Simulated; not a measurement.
# How long does r²SCAN take for YbFeSi?

The system is a crystal of composition YbFeSi. A run at the r²SCAN level (6 atoms, 4×4×4 k mesh) took 63 s, on 8 threads of an Arm Neoverse V1.

Cell: 6 atoms, space group P4/nmm, edges of 4.120, 4.120 and 6.496 Å, angles of 90°, 18.37 Å³ per atom. Single points with forces, stress and populations, computed with an electronic-structure code. Settings: a 4×4×4 k mesh; spin-polarised.
- PBE (plane waves to 420 eV with PAW): 8.2 s on 8 threads of an Arm Neoverse V2; no gap, pressure −3.1 GPa, largest force 0.226 eV/Å, net moment 0.00 μB
- PBEsol (plane waves to 420 eV with PAW): 7.3 s on 8 threads of an Arm Neoverse V2; no gap, pressure −7.1 GPa, largest force 0.138 eV/Å, net moment 0.00 μB
- r²SCAN (plane waves to 500 eV with PAW): 63 s on 8 threads of an Arm Neoverse V1; no gap, pressure −5.3 GPa, largest force 0.091 eV/Å, net moment 0.83 μB

No ratio to PBE is drawn for r²SCAN, since the runs differ in hardware and settings.

The r²SCAN run was launched with `dft run input.yaml --threads 8 --pin off --max-ram 14336MiB --backend cpu --events-out ev --progress --plain --runs-dir out`.

Each time is the wall time of a single run on a shared host, where other jobs can slow it. The times of the program are those of a development build of December 2026. Some runs may not have reached the lowest state. Results belong to these settings; their convergence is not shown here.
